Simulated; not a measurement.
# Timings for Ag3: PBE, CCSD(T) and more

Ag3 has 3 atoms, and is taken here with a charge of +1 and with spin multiplicity 1. A run at the CCSD(T)/def2-TZVP level (120 basis functions) took 4.4 s, on 4 threads of an Intel Xeon 6975P-C (Granite Rapids), building on an earlier run. Every run below took under ten seconds.

Neighbour distances: Ag–Ag 2.73 Å. Single points, run with an electronic-structure code. Settings: def2-TZVP (120 functions); no search from other starts; core potential; started from an earlier run. Each run used 4 threads of an Intel Xeon 6975P-C (Granite Rapids).

| Method | Energy (hartree) | Correlation energy (hartree) | HOMO–LUMO gap (eV) | Wall time | Notes |
| --- | --- | --- | --- | --- | --- |
| PBE-D4 | −440.83326 | – | 2.96 | 0.60 s |  |
| r²SCAN-D4 | −440.93757 | – | 3.21 | 1.2 s | also forces |
| BHLYP-D4 | −440.51349 | – | 5.66 | 0.80 s |  |
| LC-ωPBE | −440.83925 | – | 8.45 | 0.70 s |  |
| ωB97M-V | −440.59305 | – | 7.90 | 2.2 s |  |
| PBE-QIDH | −440.39868 | – | – | 1.2 s | no frozen orbitals |
| RPA@PBE | −439.96420 | −1.81581 | – | 1.4 s | no frozen orbitals |
| CCSD(T) | −439.56220 | −1.35641 | – | 4.4 s | no frozen orbitals |

No ratio to PBE-D4 is drawn for the higher levels, because of different settings or a start from an earlier run.

The CCSD(T) run was launched with `dft run in.yaml --threads 4 --pin off --events-out ev --progress --plain --max-ram 3916MiB`.

Each time is the wall time of a single run on a shared host, where other jobs can slow it. The program was a development build of December 2026, and later builds may differ in speed. Results belong to these settings; their convergence is not shown here.
